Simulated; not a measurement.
# The cost of calculations on C4H9Al

C4H9Al (SMILES CC=[C](C)[AlH2]) has 14 atoms, and is taken here as neutral and with spin multiplicity 1. A run at the CCSD(T)/def2-TZVPP level (292 basis functions) took 4.4 min, on 4 threads of an Arm Neoverse V1.

Neighbour distances: Al–C 1.93 Å, C–C 1.35 to 1.50 Å, Al–H 1.59 Å, C–H 1.09 to 1.10 Å. Single points, computed with an electronic-structure code. Hardware for each run: 4 threads of an Arm Neoverse V1.

| Method | Basis | Energy (hartree) | Correlation energy (hartree) | HOMO–LUMO gap (eV) | Dipole (D) | Wall time | Notes |
| --- | --- | --- | --- | --- | --- | --- | --- |
| LDA | def2-TZVPP (292 functions) | −397.73282 | – | 3.91 | – | 1.6 s |  |
| BLYP-D4 | def2-TZVPP (292 functions) | −400.23420 | – | 3.94 | – | 2.9 s |  |
| B97M-V | def2-TZVPP (292 functions) | −400.25457 | – | 4.29 | – | 13 s |  |
| r²SCAN-D4 | def2-TZVPP (292 functions) | −400.17146 | – | 4.40 | 1.65 | 6.0 s | also forces |
| HSE06-D4 | def2-TZVPP (292 functions) | −399.97528 | – | 5.04 | – | 4.3 s |  |
| LC-ωPBE | def2-TZVPP (292 functions) | −400.11029 | – | 10.45 | – | 3.5 s |  |
| PBE0-D4 | def2-TZVPP (292 functions) | −399.99218 | – | 5.81 | – | 3.9 s |  |
| PBE-QIDH | def2-TZVPP (292 functions) | −399.87250 | – | – | – | 8.0 s | 9 frozen orbitals |
| MP2 | def2-QZVPP (568 functions) | −399.48323 | −0.80772 | – | – | 56 s | 9 frozen orbitals |
| RPA@PBE | def2-TZVPP (292 functions) | −399.92299 | −1.31377 | – | – | 8.0 s | 9 frozen orbitals |
| CCSD(T) | def2-TZVPP (292 functions) | −399.50884 | −0.84766 | – | – | 4.4 min | 9 frozen orbitals |

With matching settings and hardware, PBE-QIDH/def2-TZVPP took about 4.9 times as long as LDA/def2-TZVPP, RPA@PBE/def2-TZVPP about 4.9 times and CCSD(T)/def2-TZVPP about 160 times. No ratio to LDA/def2-TZVPP is drawn for r²SCAN-D4/def2-TZVPP or MP2/def2-QZVPP, since the runs differ in settings.

The CCSD(T)/def2-TZVPP run was launched with `dft run in.yaml --threads 4 --pin off --events-out ev --progress --plain --max-ram 10444MiB`.

Times are wall-clock times, each measured once on a shared host, where other jobs can slow it. The program was a development build of December 2026, and later builds may differ in speed. Unless noted, its times include a search for a lower state from other starts. The results hold for the settings shown, and need not be converged.
